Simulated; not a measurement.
Zr2H2O5: results and run times by method

Zr2H2O5 has 9 atoms, and is taken here as neutral and with spin multiplicity 1. A run at the CCSD(T)/def2-SVP level (142 basis functions) took 61 s, on 4 threads of an Arm Neoverse V2, building on an earlier run. Every run below took under five minutes.

Neighbour distances: Zr–Zr 3.06 Å, Zr–O 1.77 to 2.17 Å, O–H 0.96 Å. Single points, computed with an electronic-structure code. Settings: no search from other starts. Each run used 4 threads of an Arm Neoverse V2.

Method        Basis                       Energy (hartree)  Correlation energy (hartree)  HOMO–LUMO gap (eV)  Wall time  Notes
LDA           def2-TZVP (247 functions)   −469.12457        –                             2.02                1.6 s      core potential; started from an earlier run
PBE-D4        def2-TZVP (247 functions)   −471.64858        –                             1.97                2.9 s      core potential; started from an earlier run
r²SCAN        def2-mTZVP (192 functions)  −471.81909        –                             –                   5.0 s      density fitting; core potential
HF            STO-3G (81 functions)       −7377.28440       –                             10.18               0.80 s
CAM-B3LYP-D4  def2-TZVP (247 functions)   −471.79173        –                             6.12                4.7 s      core potential; started from an earlier run
PBE0-D4       def2-TZVP (247 functions)   −471.55842        –                             4.06                4.5 s      core potential; started from an earlier run
r²SCANh-D4    def2-TZVP (247 functions)   −471.79799        –                             3.35                7.0 s      core potential; started from an earlier run
MP2           def2-TZVP (247 functions)   −470.89679        −1.84749                      –                   4.2 s      5 frozen orbitals; core potential; started from an earlier run
RPA@PBE       def2-TZVP (247 functions)   −471.58538        −2.66852                      –                   8.5 s      5 frozen orbitals; core potential; started from an earlier run
CCSD(T)       def2-SVP (142 functions)    −470.06054        −1.49646                      –                   61 s       5 frozen orbitals; core potential; started from an earlier run

No ratio to PBE-D4/def2-TZVP is drawn for the higher levels, because of different settings or a start from an earlier run.

The CCSD(T)/def2-SVP run was launched with:
    dft run in.yaml --threads 4 --pin off --events-out ev --progress --plain --max-ram 4787MiB

Times are wall-clock times, each measured once on a shared host, where other jobs can slow it. The program was a development build of December 2026, and later builds may differ in speed. The results hold for the settings shown, and need not be converged.
